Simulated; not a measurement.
# The cost of calculations on InH2O

InH2O has 4 atoms, and is taken here with a charge of +1 and with spin multiplicity 1. A run at the r²SCAN-D4/def2-SVP level (50 basis functions) took 1.2 s, on 1 thread of an Intel Xeon Platinum 8175M (Skylake). Every run below took under ten seconds.

Neighbour distances: In–O 1.86 Å. No bond of normal length joins InO, H and H, which come within 0.90 Å. Single points, run with an electronic-structure code. Each run used 1 thread of an Intel Xeon Platinum 8175M (Skylake).
- r²SCAN-D4 (def2-SVP, 50 functions; no search from other starts; core potential): 1.2 s; energy −266.06939 hartree, HOMO–LUMO gap 0.56 eV
- HF (STO-3G, 34 functions): 1.1 s; energy −5757.50623 hartree

No cost ratio is given, since the runs differ in settings.

The r²SCAN-D4/def2-SVP run was launched with `dft run input.yaml --threads 1 --pin off --max-ram 2610MiB --events-out events.jsonl --progress --plain --runs-dir runs`.

Times are wall-clock times, each measured once on a shared host, where other jobs can slow it. The program was a development build of December 2026, and later builds may differ in speed. Unless noted, its times include a search for a lower state from other starts. Results belong to these settings; their convergence is not shown here.
